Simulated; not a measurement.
# Ba2O2 at 3 levels of theory: results, times and hardware

Ba2O2 has 4 atoms, and is taken here with a charge of −1 and with spin multiplicity 2. A run at the PBE0-D4/def2-TZVPD level (160 basis functions) took 5.5 s, on 4 threads of an Arm Neoverse V1, building on an earlier run.

Neighbour distances: Ba–Ba 3.46 Å, Ba–O 2.24 Å. Single points, computed with an electronic-structure code. Settings: def2-TZVPD (160 functions); unrestricted; no search from other starts; core potential; started from an earlier run. Each one ran with 4 threads of an Arm Neoverse V1.

| Method | Energy (hartree) | Wall time |
| --- | --- | --- |
| PBE-D4 | −201.54854 | 4.4 s |
| r²SCAN-D4 | −201.59592 | 9.5 s |
| PBE0-D4 | −201.47814 | 5.5 s |

No ratio to PBE-D4 is drawn for r²SCAN-D4 or PBE0-D4, because of a start from an earlier run. The highest filled level lies above zero in at least one run, where the extra charge is then held only by the finite basis.

The PBE0-D4 run was launched with `dft run in.yaml --threads 4 --pin off --events-out ev --progress --plain --max-ram 3916MiB`.

Times are wall-clock times, each measured once on a shared host, where other jobs can slow it. The times of the program are those of a development build of December 2026. Results belong to these settings; their convergence is not shown here.
